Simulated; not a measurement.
# How long does HSE06 take for Rh?

The system is a periodic cell of composition Rh. A run at the HSE06 level (1 atom, 1×1×1 k mesh) needed 17 s, on 4 threads of an Arm Neoverse V1.

Cell: 1 atom, edges of 14.000, 14.400 and 14.800 Å, angles of 90°. Single points, computed with an electronic-structure code. Settings: a 1×1×1 k mesh; spin-polarised; symmetry off. Each one ran with 4 threads of an Arm Neoverse V1.
- PBE (plane waves to 420 eV with PAW (another set); also fields on a grid): 47 s; gap 0.32 eV, net moment 3.00 μB
- r²SCAN (plane waves to 500 eV with PAW (another set)): 24 min; gap 1.53 eV, net moment 3.00 μB
- HSE06 (plane waves to 420 eV with PAW (another set)): 17 s; gap 2.07 eV, net moment 3.00 μB
- PBE0 (plane waves to 420 eV with PAW (another set); also fields on a grid): 17 s; gap 2.82 eV, net moment 3.00 μB

No ratio to PBE is drawn for r²SCAN, HSE06 or PBE0, because of different settings or searches for a lower state. The gap is 1.75 eV wider with HSE06 than with PBE.

The HSE06 run was launched with `dft run input.yaml --threads 4 --pin off --max-ram 10240MiB --backend cpu --events-out ev --progress --plain --runs-dir out`.

Each time is the wall time of a single run on a host shared with other jobs, which makes it rough. The times of the program are those of a development build of December 2026. With spin, its times can include a search for a lower state. Gaps lie between the cell's highest filled and lowest empty level on the k mesh. The results hold for the settings shown, and need not be converged.
